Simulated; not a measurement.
# RuSb: results and run times by method

The system is a crystal of composition RuSb. A relaxation of cell and atoms at the r²SCAN level (8 atoms, 5×8×5 k mesh) took 3.4 min, on 2 threads of an Intel Xeon Platinum 8488C (Sapphire Rapids).

Starting cell: 8 atoms, space group Pnma, edges of 5.961, 3.702 and 6.580 Å, angles of 90°, 18.15 Å³ per atom. Relaxations of cell and atoms, run with an electronic-structure code. Settings: a 5×8×5 k mesh; no spin polarisation. Each run used 2 threads of an Intel Xeon Platinum 8488C (Sapphire Rapids).
- LDA (plane waves to 420 eV with PAW (an earlier set)): 84 s; relaxed volume 17.82 Å³/atom, no gap
- PBE (plane waves to 420 eV with PAW (an earlier set)): 82 s; relaxed volume 18.86 Å³/atom, no gap
- r²SCAN (plane waves to 500 eV with PAW (an earlier set)): 3.4 min; relaxed volume 18.52 Å³/atom, no gap

No ratio to PBE is drawn for r²SCAN, since the runs differ in settings.

The r²SCAN run was launched with `dft run input.yaml --threads 2 --pin off --max-ram 5632MiB --backend cpu --events-out ev --progress --plain --runs-dir out`.

Each time is the wall time of a single run on a shared host, where other jobs can slow it. The times of the program are those of a development build of December 2026. Results belong to these settings; their convergence is not shown here.
